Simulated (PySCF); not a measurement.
# C11H12O4 at 3 levels of theory: results, times and hardware

C11H12O4 (SMILES O=C1C(=CCCO)C2OCC=CC2=C1O) has 27 atoms, and is taken here as neutral and with spin multiplicity 1. An NMR calculation at the B3LYP/pcSseg-1 level (315 basis functions) took 4.8 min in PySCF, on 1 thread of an AMD EPYC 9R14 (Zen 4). Every run below took under ten minutes.

Neighbour distances: C–O 1.22 to 1.42 Å, C–C 1.33 to 1.55 Å, O–H 0.97 Å, C–H 1.08 to 1.11 Å. NMR calculations, computed with PySCF 2.14.0 (with in-house routines). Settings: pcSseg-1 (315 functions); density fitting. Each run used 1 thread of an AMD EPYC 9R14 (Zen 4).
- PBE: 4.6 min; mean C shielding 66.2 ppm, mean H shielding 26.77 ppm, HOMO–LUMO gap 2.50 eV
- B3LYP: 4.8 min; mean C shielding 64.1 ppm, mean H shielding 27.03 ppm, HOMO–LUMO gap 3.95 eV
- PBE0 (also fields on a grid): 5.2 min; mean C shielding 70.3 ppm, mean H shielding 26.91 ppm, HOMO–LUMO gap 4.30 eV

No ratio to PBE is drawn for B3LYP or PBE0, because of different settings or possibly different loads on the hosts. A busy host probably lengthened the runs of PBE, B3LYP and PBE0.

Times are wall-clock times, each measured once on a shared host, where other jobs can slow it. The results hold for the settings shown, and need not be converged.
